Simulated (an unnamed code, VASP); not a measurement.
# Mg5Cu: results and run times by method

The system is a crystal of composition Mg5Cu. A relaxation of cell and atoms at the r²SCAN level (6 atoms, 6×6×6 k mesh) needed 93 s in the unnamed code, on 1 thread of an Arm Neoverse V1.

Starting cell: 6 atoms, space group F-43m, edges of 5.281 Å, angles of 60°, 17.36 Å³ per atom. Relaxation of cell and atoms, computed with the unnamed code. Settings: plane waves to 500 eV with PAW; a 6×6×6 k mesh; no spin polarisation. r²SCAN took 93 s on 1 thread of an Arm Neoverse V1. Result: relaxed volume 21.19 Å³/atom, no gap.

Another cell: 6 atoms, space group F-43m, edges of 5.639 Å, angles of 60°, 21.13 Å³ per atom. Single point with forces, stress and fields on a grid, run with VASP 6.6.1. Settings: plane waves to 600 eV with PAW (Cu, Mg); an 8×8×8 k mesh; no spin polarisation; PBEsol. Result: no gap, pressure 0.0 GPa, largest force 0.007 eV/Å.

The r²SCAN run was launched with `dft run input.yaml --threads 1 --pin off --max-ram 2560MiB --backend cpu --events-out ev --progress --plain --runs-dir out`.

Each time is the wall time of a single run on a host shared with other jobs, which makes it rough. The unnamed code was a development build of December 2026, and later builds may differ in speed. Results belong to these settings; their convergence is not shown here.
